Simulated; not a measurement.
# The cost of calculations on C2H2FInS

C2H2FInS has 7 atoms, and is taken here as neutral and with spin multiplicity 1. A run at the CCSD(T)/def2-QZVPP level (383 basis functions) finished in 16 s, on one NVIDIA H100 GPU and 2 threads of an AMD EPYC 7R13 (Zen 3). Every run below took under a minute.

Neighbour distances include: In–S 2.49 Å, In–C 2.09 to 2.57 Å, C–S 1.77 Å, C–F 1.33 Å. Single points, computed with an electronic-structure code. Settings: core potential.

| Method | Basis | Energy (hartree) | Correlation energy (hartree) | HOMO–LUMO gap (eV) | Dipole (D) | Wall time | Hardware | Notes |
| --- | --- | --- | --- | --- | --- | --- | --- | --- |
| LDA | def2-TZVPP (213 functions) | −762.62308 | – | 2.34 | – | 1.6 s | 2 threads, AMD EPYC 7R13 (Zen 3) |  |
| revPBE-D4 | def2-TZVPP (213 functions) | −765.58409 | – | 2.50 | – | 2.5 s | 2 threads, AMD EPYC 7R13 (Zen 3) |  |
| B97M-V | def2-TZVPP (213 functions) | −765.50810 | – | 2.71 | – | 9.0 s | 2 threads, AMD EPYC 7R13 (Zen 3) |  |
| r²SCAN-D4 | def2-TZVPP (213 functions) | −765.60044 | – | 2.87 | 3.78 | 6.0 s | 2 threads, AMD EPYC 7R13 (Zen 3) | also forces |
| HSE06-D4 | def2-TZVPP (213 functions) | −765.30193 | – | 3.47 | – | 4.5 s | 2 threads, AMD EPYC 7R13 (Zen 3) |  |
| PBE0-D4 | def2-TZVPP (213 functions) | −765.31873 | – | 4.23 | – | 4.0 s | 2 threads, AMD EPYC 7R13 (Zen 3) |  |
| ωB97X-V | def2-TZVPP (213 functions) | −765.49835 | – | 8.23 | – | 9.0 s | 2 threads, AMD EPYC 7R13 (Zen 3) |  |
| PBE-QIDH | def2-TZVPP (213 functions) | −764.99415 | – | – | – | 7.5 s | 2 threads, AMD EPYC 7R13 (Zen 3) | 12 frozen orbitals |
| RPA@PBE | def2-TZVPP (213 functions) | −764.59546 | −1.54592 | – | – | 7.5 s | 2 threads, AMD EPYC 7R13 (Zen 3) | 12 frozen orbitals |
| CCSD(T) | def2-TZVPP (213 functions) | −764.19657 | −1.07334 | – | – | 2.4 s | 1 × NVIDIA H100 + 2 threads, AMD EPYC 7R13 (Zen 3) | 12 frozen orbitals |
| CCSD(T) | def2-QZVPP (383 functions) | −764.44141 | −1.29812 | – | – | 16 s | 1 × NVIDIA H100 + 2 threads, AMD EPYC 7R13 (Zen 3) | 12 frozen orbitals |

On like hardware and at like settings, PBE0-D4/def2-TZVPP took about 1.6 times as long as revPBE-D4/def2-TZVPP, PBE-QIDH/def2-TZVPP about 3.1 times and RPA@PBE/def2-TZVPP about 3.0 times. No ratio to revPBE-D4/def2-TZVPP is drawn for r²SCAN-D4/def2-TZVPP, CCSD(T)/def2-TZVPP or CCSD(T)/def2-QZVPP, since the runs differ in hardware or settings.

The CCSD(T)/def2-QZVPP run was launched with `dft run in.yaml --threads 2 --pin off --events-out ev --progress --plain --max-ram 22528MiB --backend cuda --devices 0, --max-vram 18GiB`.

Times are wall-clock times, each measured once on a shared host, where other jobs can slow it. Other jobs may have used the GPU too. The program was a development build of December 2026, and later builds may differ in speed. Unless noted, its times include a search for a lower state from other starts. The results hold for the settings shown, and need not be converged.
